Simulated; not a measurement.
LiSnH3S: results and run times by method

LiSnH3S has 6 atoms, and is taken here as neutral and with spin multiplicity 1. A run at the CCSD(T)/def2-TZVPP level (153 basis functions) finished in 18 s, on 2 threads of an AMD EPYC 9R14 (Zen 4). Every run below took under a minute.

Neighbour distances: Sn–S 2.33 Å, Li–Sn 2.72 Å, Li–S 2.19 Å, Sn–H 1.71 to 1.79 Å. Single points, run with an electronic-structure code. Settings: def2-TZVPP (153 functions); core potential. Hardware for each run: 2 threads of an AMD EPYC 9R14 (Zen 4).

Method     Energy (hartree)  Correlation energy (hartree)  HOMO–LUMO gap (eV)  Wall time  Notes
PBE-D4     −621.67488        –                             –                   1.1 s
r²SCAN-D4  −621.92581        –                             –                   2.2 s
B3LYP-D4   −621.98593        –                             –                   1.4 s
PBE0-D4    −621.72552        –                             4.92                1.4 s
ωB97M-V    −621.78876        –                             –                   4.7 s
CCSD(T)    −620.74210        −0.60150                      –                   18 s       9 frozen orbitals

On like hardware and at like settings, r²SCAN-D4 took about 2.1 times as long as PBE-D4, ωB97M-V about 4.4 times and CCSD(T) about 17 times.

The CCSD(T) run was launched with:
    dft run in.yaml --threads 2 --pin off --events-out ev --progress --plain --max-ram 4352MiB

Each time is the wall time of a single run on a shared host, where other jobs can slow it. The program was a development build of December 2026, and later builds may differ in speed. Unless noted, its times include a search for a lower state from other starts. The results hold for the settings shown, and need not be converged.
